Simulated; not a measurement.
# Timings for SrSi71N95: PBE, HSE06 and more

The system is a supercell of composition SrSi71N95. A run at the HSE06 level (167 atoms, 1×1×1 k mesh) finished in 17 min, on 8 threads of an Arm Neoverse V1, building on an earlier run.

Cell: 167 atoms, edges of 13.273, 13.273 and 11.705 Å, angles of 90°, 90° and 120°, 10.69 Å³ per atom. Single points with forces, run with an electronic-structure code. Settings: a 1×1×1 k mesh; spin-polarised; total moment held. Hardware for each run: 8 threads of an Arm Neoverse V1.

| Method | Basis | Gap (eV) | Largest force (eV/Å) | Net moment (μB) | Wall time | Notes |
| --- | --- | --- | --- | --- | --- | --- |
| PBE | PAW (an earlier set), 420 eV | 1.33 | 0.012 | 1.00 | 26 s | started from an earlier run |
| r²SCAN | PAW (an earlier set), 500 eV | 1.82 | 0.398 | 1.00 | 2.0 min |  |
| HSE06 | PAW (an earlier set), 420 eV | 2.54 | 0.398 | 1.00 | 17 min | started from an earlier run; also populations, field gradients and analysis of states |

No ratio to PBE is drawn for r²SCAN or HSE06, since the runs differ in settings. From PBE to HSE06 the gap goes from 1.33 to 2.54 eV.

The HSE06 run was launched with `dft run input.yaml --threads 8 --pin off --max-ram 19783MiB --backend cpu --events-out ev --progress --plain --runs-dir out`.

Times are wall-clock times, each measured once on a shared host, where other jobs can slow it. The program was a development build of December 2026, and later builds may differ in speed. With spin, its times can include a search for a lower state. Gaps lie between the cell's highest filled and lowest empty level on the k mesh. Results belong to these settings; their convergence is not shown here.
